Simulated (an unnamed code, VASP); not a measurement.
# Nb2Te5 at 2 levels of theory: results, times and hardware

The system is a crystal of composition Nb2Te5. A relaxation of cell and atoms at the r²SCAN level (7 atoms, 4×4×4 k mesh) needed 3.7 min in the unnamed code, on 2 threads of an Arm Neoverse V2.

Starting cell: 7 atoms, space group C2/m, edges of 8.964, 8.964 and 5.309 Å, angles of 90.7°, 90.7° and 33°, 33.21 Å³ per atom. Relaxation of cell and atoms, run with the unnamed code. Settings: plane waves to 500 eV with PAW; a 4×4×4 k mesh; no spin polarisation. r²SCAN took 3.7 min on 2 threads of an Arm Neoverse V2. Result: relaxed volume 37.19 Å³/atom, no gap.

Starting cell: 7 atoms, space group P1, edges of 3.720, 7.328 and 7.380 Å, angles of 75.5°, 75.3° and 75°, 26.32 Å³ per atom. Relaxation of cell and atoms, run with VASP 6.6.1. Settings: plane waves to 500 eV with PAW (Nb_sv, Te); a 6×4×4 k mesh; no spin polarisation; PBE with 1 MPI rank on an Intel Xeon (Emerald Rapids). Result: relaxed volume 26.24 Å³/atom, no gap.

The r²SCAN run was launched with `dft run input.yaml --threads 2 --pin off --max-ram 5120MiB --backend cpu --events-out ev --progress --plain --runs-dir out`.

Each time is the wall time of a single run on a host shared with other jobs, which makes it rough. The times of the unnamed code are those of a development build of December 2026. Results belong to these settings; their convergence is not shown here.
